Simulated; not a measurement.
What PBE and r²SCAN cost for Hg3ZnSe4

The system is a crystal of composition Hg3ZnSe4. A run at the r²SCAN level (8 atoms, 6×6×6 k mesh) took 50 s, on 2 threads of an Arm Neoverse V2. Every run below took under a minute.

Cell: 8 atoms, space group I-42m, edges of 7.402 Å, angles of 131.7°, 131.7° and 70.6°, 27.65 Å³ per atom. Single points with forces and stress, run with an electronic-structure code. Settings: a 6×6×6 k mesh; no spin polarisation. Each run used 2 threads of an Arm Neoverse V2.

Method  Basis        Gap (eV)  Pressure (GPa)  Largest force (eV/Å)  Wall time  Notes
PBE     PAW, 420 eV  none      1.8             0.020                 33 s       also bands on a path
r²SCAN  PAW, 500 eV  none      0.0             0.000                 50 s

No ratio is drawn from the two times, since the runs differ in settings.

The r²SCAN run was launched with:
    dft run input.yaml --threads 2 --pin off --max-ram 3686MiB --backend cpu --events-out ev --progress --plain --runs-dir out

Each time is the wall time of a single run on a host shared with other jobs, which makes it rough. The times of the program are those of a development build of December 2026. Results belong to these settings; their convergence is not shown here.
